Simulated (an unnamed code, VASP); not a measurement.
# The cost of calculations on IrZnF6

The system is a crystal of composition IrZnF6. A run at the r²SCAN level (8 atoms, 5×5×5 k mesh) needed 4.6 min in VASP, with 1 MPI rank on an Intel Xeon 6975P-C (Granite Rapids).

Cell: 8 atoms, space group R-3, edges of 4.969, 4.969 and 5.405 Å, angles of 117.4°, 117.4° and 60°, 12.24 Å³ per atom. Single point with forces and stress, computed with VASP 6.6.1. Settings: plane waves to 660 eV with PAW (F, Ir, Zn); a 5×5×5 k mesh; no spin polarisation. r²SCAN took 4.6 min with 1 MPI rank on an Intel Xeon 6975P-C (Granite Rapids). Result: no gap, pressure 15.9 GPa, largest force 3.482 eV/Å.

The forces show that the atoms are well away from equilibrium. The time of r²SCAN includes a first step with PBE, which took 70 s.

Another cell: 8 atoms, space group R-3, edges of 5.328 Å, angles of 55.2°, 11.87 Å³ per atom. Single point with forces, stress and populations, run with the unnamed code. Settings: plane waves to 420 eV with PAW; a 12×12×12 k mesh; spin-polarised; PBE. Result: no gap, pressure 14.8 GPa, largest force 1.110 eV/Å, net moment 1.00 μB.

The forces show that the atoms are well away from equilibrium.

Each step of the r²SCAN run was launched with `mpirun -np 1 vasp_std > vasp.out`.

Each time is the wall time of a single run on a shared host, where other jobs can slow it. Results belong to these settings; their convergence is not shown here.
